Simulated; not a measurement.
# Timings for GeH2ICl: LC-ωPBE and ωB97

GeH2ICl has 5 atoms, and is taken here with a charge of −1 and with spin multiplicity 2. A run at the ωB97/def2-TZVP level (147 basis functions) finished in 11 s, on 2 threads of an AMD EPYC 7R13 (Zen 3). Every run below took under a minute.

Neighbour distances: Ge–I 2.50 Å, Ge–Cl 2.14 Å, Ge–H 1.53 Å. Single point, run with an electronic-structure code. Settings: def2-TZVP (147 functions); unrestricted; core potential. ωB97 took 11 s on 2 threads of an AMD EPYC 7R13 (Zen 3). Result: energy −2836.38019 hartree.

Another geometry was used too. Neighbour distances: Ge–I 2.68 Å, Ge–Cl 2.36 Å, Ge–H 1.35 to 1.52 Å. The geometry need not be a minimum. Single point with forces, run with an electronic-structure code. Settings: def2-TZVP (147 functions); unrestricted; core potential. LC-ωPBE took 9.5 s on 2 threads of an AMD EPYC 7R13 (Zen 3). Result: energy −2835.82590 hartree.

The ωB97 run was launched with `dft run in.yaml --threads 2 --pin off --events-out ev --progress --plain --max-ram 32768MiB --backend cpu`.

Times are wall-clock times, each measured once on a host shared with other jobs, which makes it rough. The program was a development build of December 2026, and later builds may differ in speed. Unless noted, its times include a search for a lower state from other starts. Results belong to these settings; their convergence is not shown here.
